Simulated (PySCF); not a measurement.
# TbH4S2: results and run times by method

TbH4S2 has 7 atoms, and is taken here with a charge of +3 and with spin multiplicity 1. A run at the PBE0 level (89 basis functions) needed 3.7 s in PySCF, on 2 threads of an Arm Neoverse V1, building on an earlier run. Every run below took under ten seconds.

Neighbour distances: Tb–S 2.81 Å, S–H 1.38 to 1.39 Å. Single points with forces, run with PySCF 2.14.0. Settings: Tb lcecp-1-SVP with ECP54, S def2-SVP, H def2-SVP (89 functions); density fitting; 8 f electrons in the core, outside the multiplicity; started from an earlier run. Each one ran with 2 threads of an Arm Neoverse V1.

| Method | Energy (hartree) | HOMO–LUMO gap (eV) | Wall time |
| --- | --- | --- | --- |
| BP86 | −833.93712 | 2.70 | 4.0 s |
| M06-L | −833.82130 | 3.28 | 6.0 s |
| PBE0 | −833.51015 | 4.67 | 3.7 s |
| ωB97X | −833.79978 | 9.15 | 5.1 s |

No ratio to BP86 is drawn for M06-L, PBE0 or ωB97X, because of a start from an earlier run.

The PBE0 run was launched with `OMP_NUM_THREADS=2 python run.py`.

Each time is the wall time of a single run on a host shared with other jobs, which makes it rough. Results belong to these settings; their convergence is not shown here.
